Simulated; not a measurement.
# C3H4N2O3S: results and run times by method

C3H4N2O3S (SMILES O=S(=O)(O)c1cn[nH]c1) has 13 atoms, and is taken here as neutral and with spin multiplicity 1. A run at the CCSD(T)/def2-SVP level (150 basis functions) finished in 63 s, on 4 threads of an Arm Neoverse V1. Every run below took under five minutes.

Neighbour distances include: S–O 1.46 to 1.66 Å, C–S 1.76 Å, N–N 1.35 Å, C–N 1.34 to 1.36 Å. Single points, run with an electronic-structure code. Each run used 4 threads of an Arm Neoverse V1.

| Method | Basis | Energy (hartree) | Correlation energy (hartree) | Wall time | Notes |
| --- | --- | --- | --- | --- | --- |
| MP2 | def2-TZVPP (346 functions) | −848.85248 | −1.78368 | 14 s | 13 frozen orbitals |
| CCSD(T) | def2-SVP (150 functions) | −847.83145 | −1.50006 | 63 s | 13 frozen orbitals |

No cost ratio is given, since the runs differ in settings.

Another geometry was used too. Neighbour distances include: S–O 1.42 to 1.62 Å, C–S 1.75 Å, N–N 1.33 Å, C–N 1.31 to 1.34 Å. Single point, computed with an electronic-structure code. Settings: def2-SVP (150 functions); no search from other starts. r²SCAN-D4 took 2.6 s on 4 threads of an Arm Neoverse V1. Result: energy −849.28457 hartree.

The CCSD(T)/def2-SVP run was launched with `dft run input.yaml --threads 4 --pin off --max-ram 7830MiB --events-out events.jsonl --progress --plain --runs-dir runs`.

Times are wall-clock times, each measured once on a host shared with other jobs, which makes it rough. The times of the program are those of a development build of December 2026. Unless noted, its times include a search for a lower state from other starts. Results belong to these settings; their convergence is not shown here.
